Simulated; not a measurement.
# Hf33O64: results and run times by method

The system is a supercell of composition Hf33O64 with a charge of +3 per cell. A run at the HSE06 level (97 atoms, 1×1×1 shifted k mesh) finished in 1.8 min, on one NVIDIA GB200 GPU and 8 threads of an Arm Neoverse V2. Every run below took under five minutes.

Cell: 97 atoms, edges of 10.192, 10.353 and 10.541 Å, angles of 90°, 99.6° and 90°, 11.31 Å³ per atom. Single point with forces, populations and analysis of states, computed with an electronic-structure code. Settings: plane waves to 420 eV with PAW; a 1×1×1 shifted k mesh; spin-polarised; symmetry off. HSE06 took 1.8 min on one NVIDIA GB200 GPU and 8 threads of an Arm Neoverse V2. Result: gap 1.60 eV, largest force 0.442 eV/Å, net moment 1.00 μB.

Cell: 97 atoms, edges of 10.192, 10.353 and 10.541 Å, angles of 90°, 99.6° and 90°, 11.31 Å³ per atom. Its atoms' positions may differ from those above. Single point with forces and populations, computed with an electronic-structure code. Settings: plane waves to 420 eV with PAW; a 2×2×2 shifted k mesh; spin-polarised. PBEsol took 15 s on one NVIDIA H100 GPU and 5 threads of an AMD EPYC 7R13 (Zen 3). Result: gap 0.50 eV, largest force 0.018 eV/Å, net moment 1.00 μB.

The HSE06 run was launched with `dft run in.yaml --threads 8 --pin off --max-ram 118750MiB --runs-dir r --events-out ev --progress --plain --backend cuda --devices 0, --max-vram 170GiB`.

Times are wall-clock times, each measured once on a shared host, where other jobs can slow it. Other jobs may have used the GPU too. The times of the program are those of a development build of December 2026. With spin, its times can include a search for a lower state. Gaps lie between the cell's highest filled and lowest empty level on the k mesh. The results hold for the settings shown, and need not be converged.
